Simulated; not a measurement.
# How long does r²SCAN take for La2N?

The system is a crystal of composition La2N. A run at the r²SCAN level (3 atoms, 12×12×6 k mesh) needed 25 s, on 1 thread of an Arm Neoverse V2. Every run below took under a minute.

Cell: 3 atoms, space group P-3m1, edges of 3.683, 3.683 and 6.742 Å, angles of 90°, 90° and 120°, 26.41 Å³ per atom. Single points with forces and stress, computed with an electronic-structure code. Settings: a 12×12×6 k mesh; no spin polarisation. Hardware for each run: 1 thread of an Arm Neoverse V2.
- PBE (plane waves to 420 eV with PAW; also bands on a path, DOS, Bader charges, populations and fields on a grid): 45 s; no gap, pressure 0.0 GPa, largest force 0.000 eV/Å
- r²SCAN (plane waves to 500 eV with PAW): 25 s; no gap, pressure −0.1 GPa, largest force 0.075 eV/Å

No cost ratio is given, since the runs differ in settings.

The r²SCAN run was launched with `dft run input.yaml --threads 1 --pin off --max-ram 2560MiB --backend cpu --events-out ev --progress --plain --runs-dir out`.

Times are wall-clock times, each measured once on a shared host, where other jobs can slow it. The program was a development build of December 2026, and later builds may differ in speed. Results belong to these settings; their convergence is not shown here.
